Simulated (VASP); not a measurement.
# BaSn2S2 at 2 levels of theory: results, times and hardware

The system is a crystal of composition BaSn2S2. A run at the r²SCAN level (5 atoms, 8×8×8 k mesh) finished in 14 min in VASP, with 1 MPI rank on an AMD EPYC (Zen 5).

Cell: 5 atoms, space group I4/mmm, edges of 4.883, 4.883 and 6.717 Å, angles of 68.7°, 68.7° and 90°, 27.47 Å³ per atom. Single points with forces and stress, run with VASP 6.6.1. Settings: no spin polarisation.
- LDA (plane waves to 500 eV with PAW (Ba_sv, S, Sn_d); 4×4×4 mesh): 71 s with 1 MPI rank on an Intel Xeon Platinum 8481C (Sapphire Rapids); no gap, pressure −1.4 GPa, largest force 1.514 eV/Å
- r²SCAN (plane waves to 550 eV with PAW (Ba_sv, S, Sn_d); 8×8×8 mesh; also fields on a grid): 14 min with 1 MPI rank on an AMD EPYC (Zen 5); no gap, pressure 1.8 GPa, largest force 1.496 eV/Å

No ratio is drawn from the two times, since the runs differ in hardware and settings. The forces show that the atoms are well away from equilibrium. The time of r²SCAN includes a first step with PBE, which took 3.0 min.

Each step of the r²SCAN run was launched with `mpirun -np 1 vasp_std > vasp.out`.

Times are wall-clock times, each measured once on a shared host, where other jobs can slow it. The results hold for the settings shown, and need not be converged.
